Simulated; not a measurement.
# The cost of calculations on C7H5

C7H5 has 12 atoms, and is taken here with a charge of +1 and with spin multiplicity 1. A run at the CCSD(T)/def2-TZVP level (247 basis functions) needed 7.4 min, on 4 threads of an Arm Neoverse V2, building on an earlier run.

Neighbour distances: C–C 1.32 to 1.51 Å, C–H 1.10 Å. Single points, computed with an electronic-structure code. Settings: def2-TZVP (247 functions); no search from other starts; started from an earlier run. Each run used 4 threads of an Arm Neoverse V2.

| Method | Energy (hartree) | Correlation energy (hartree) | HOMO–LUMO gap (eV) | Wall time | Notes |
| --- | --- | --- | --- | --- | --- |
| BLYP-D4 | −269.29542 | – | 0.93 | 2.0 s |  |
| PBE-D4 | −269.02833 | – | 0.95 | 2.6 s | also forces |
| r²SCAN-D4 | −269.19975 | – | 1.07 | 4.0 s |  |
| B3LYP-D4 | −269.37355 | – | 2.08 | 2.6 s |  |
| BHLYP-D4 | −269.17007 | – | 3.89 | 3.9 s |  |
| PBE0-D4 | −269.02138 | – | 2.39 | 3.8 s |  |
| RPA@PBE | −269.20854 | −1.72563 | – | 8.5 s | 7 frozen orbitals |
| CCSD(T) | −268.74772 | −1.19090 | – | 7.4 min | 7 frozen orbitals |

No ratio to PBE-D4 is drawn for the higher levels, since the runs differ in settings.

The CCSD(T) run was launched with `dft run in.yaml --threads 4 --pin off --events-out ev --progress --plain --max-ram 4787MiB`.

Each time is the wall time of a single run on a shared host, where other jobs can slow it. The times of the program are those of a development build of December 2026. The results hold for the settings shown, and need not be converged.
